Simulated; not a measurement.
# What LDA and CCSD(T) cost for C2H8FNSi

C2H8FNSi (SMILES CC(F)N[SiH3]) has 13 atoms, and is taken here as neutral and with spin multiplicity 1. A run at the CCSD(T)/def2-TZVPP level (278 basis functions) took 4.6 min, on 4 threads of an Arm Neoverse V1. Every run below took under five minutes.

Neighbour distances include: Si–N 1.73 Å, C–F 1.41 Å, C–N 1.41 Å, C–C 1.51 Å. Single points, run with an electronic-structure code. Hardware for each run: 4 threads of an Arm Neoverse V1.

| Method | Basis | Energy (hartree) | Correlation energy (hartree) | HOMO–LUMO gap (eV) | Dipole (D) | Wall time | Notes |
| --- | --- | --- | --- | --- | --- | --- | --- |
| LDA | def2-TZVPP (278 functions) | −522.22797 | – | 5.75 | – | 1.4 s |  |
| revPBE-D4 | def2-TZVPP (278 functions) | −525.12991 | – | 5.89 | – | 2.4 s |  |
| B97M-V | def2-TZVPP (278 functions) | −525.12470 | – | 6.45 | – | 11 s |  |
| r²SCAN-D4 | def2-TZVPP (278 functions) | −525.09591 | – | 6.62 | 1.81 | 6.0 s | also forces |
| BHLYP-D4 | def2-TZVPP (278 functions) | −525.13571 | – | 10.20 | – | 3.5 s |  |
| HSE06-D4 | def2-TZVPP (278 functions) | −524.84974 | – | 7.31 | – | 3.6 s |  |
| PBE0-D4 | def2-TZVPP (278 functions) | −524.86904 | – | 8.09 | – | 3.3 s |  |
| B2PLYP | def2-TZVPP (278 functions) | −524.94887 | – | – | – | 6.5 s | 9 frozen orbitals |
| MP2 | def2-QZVPP (538 functions) | −524.37497 | −1.00581 | – | – | 41 s | 9 frozen orbitals |
| RPA@PBE | def2-TZVPP (278 functions) | −524.83326 | −1.54650 | – | – | 6.5 s | 9 frozen orbitals |
| CCSD(T) | def2-TZVPP (278 functions) | −524.36620 | −1.01713 | – | – | 4.6 min | 9 frozen orbitals |

On like hardware and at like settings, B2PLYP/def2-TZVPP took about 4.5 times as long as LDA/def2-TZVPP, RPA@PBE/def2-TZVPP about 4.5 times and CCSD(T)/def2-TZVPP about 190 times. No ratio to LDA/def2-TZVPP is drawn for r²SCAN-D4/def2-TZVPP or MP2/def2-QZVPP, since the runs differ in settings.

The CCSD(T)/def2-TZVPP run was launched with `dft run in.yaml --threads 4 --pin off --events-out ev --progress --plain --max-ram 10444MiB`.

Each time is the wall time of a single run on a shared host, where other jobs can slow it. The program was a development build of December 2026, and later builds may differ in speed. Unless noted, its times include a search for a lower state from other starts. Results belong to these settings; their convergence is not shown here.
